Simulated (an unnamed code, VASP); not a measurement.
# The cost of calculations on Ga2SbN3

The system is a crystal of composition Ga2SbN3. A run at the r²SCAN level (6 atoms, 12×12×4 k mesh) finished in 32 s in the unnamed code, on 1 thread of an Intel Xeon Platinum 8375C (Ice Lake).

Starting cell: 6 atoms, space group P3m1, edges of 3.300, 3.300 and 9.900 Å, angles of 90°, 90° and 120°, 15.56 Å³ per atom. Relaxation of cell and atoms, run with VASP 6.6.1. Settings: plane waves to 600 eV with PAW (Ga_d, N, Sb); a 4×4×2 k mesh; no spin polarisation; PBE. Result: relaxed volume 13.95 Å³/atom, no gap.

Another cell: 6 atoms, space group P3m1, edges of 3.252, 3.252 and 9.174 Å, angles of 90°, 90° and 120°, 14.01 Å³ per atom. Single point with forces and stress, run with the unnamed code. Settings: plane waves to 500 eV with PAW; a 12×12×4 k mesh; no spin polarisation. r²SCAN took 32 s on 1 thread of an Intel Xeon Platinum 8375C (Ice Lake). Result: no gap, pressure −4.9 GPa, largest force 0.365 eV/Å.

The r²SCAN run was launched with `dft run input.yaml --threads 1 --pin off --max-ram 2560MiB --backend cpu --events-out ev --progress --plain --runs-dir out`.

Times are wall-clock times, each measured once on a shared host, where other jobs can slow it. The times of the unnamed code are those of a development build of December 2026. The 4×4×2 mesh is coarse, and a denser one would cost more. Results belong to these settings; their convergence is not shown here.
